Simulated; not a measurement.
Sr2O3 at 9 levels of theory: results, times and hardware

Sr2O3 has 5 atoms, and is taken here with a charge of −1 and with spin multiplicity 2. A run at the CCSD(T)/def2-SVPD level (121 basis functions) finished in 2.0 min, on 4 threads of an Arm Neoverse V1, building on an earlier run.

Neighbour distances: Sr–Sr 3.25 Å, Sr–O 2.19 to 2.35 Å, O–O 1.49 Å. Single points, computed with an electronic-structure code. Settings: unrestricted; no search from other starts; core potential; started from an earlier run. Each run used 4 threads of an Arm Neoverse V1.

Method     Basis                       Energy (hartree)  Correlation energy (hartree)  Wall time  Notes
LDA        def2-TZVPD (186 functions)  −285.52478        –                             2.0 s
PBE-D4     def2-TZVPD (186 functions)  −287.08376        –                             3.5 s
r²SCAN-D4  def2-TZVPD (186 functions)  −287.21889        –                             8.5 s
B3LYP-D4   def2-TZVPD (186 functions)  −287.31939        –                             5.5 s
HSE06-D4   def2-TZVPD (186 functions)  −287.02248        –                             5.5 s
ωB97M-V    def2-TZVPD (186 functions)  −287.08782        –                             48 s
MP2        def2-TZVPD (186 functions)  −286.53075        −1.11542                      4.4 s      3 frozen orbitals
RPA@PBE    def2-TZVPD (186 functions)  −286.99881        −1.66773                      8.0 s      3 frozen orbitals
CCSD(T)    def2-SVPD (121 functions)   −286.02267        −0.88514                      2.0 min    3 frozen orbitals

No ratio to PBE-D4/def2-TZVPD is drawn for the higher levels, because of different settings or a start from an earlier run. The highest filled level lies above zero in at least one run, where the extra charge is then held only by the finite basis. The T1 diagnostic reaches 0.071, so coupled cluster is less dependable here than usual.

The CCSD(T)/def2-SVPD run was launched with:
    dft run in.yaml --threads 4 --pin off --events-out ev --progress --plain --max-ram 3916MiB

Each time is the wall time of a single run on a shared host, where other jobs can slow it. The program was a development build of December 2026, and later builds may differ in speed. Results belong to these settings; their convergence is not shown here.
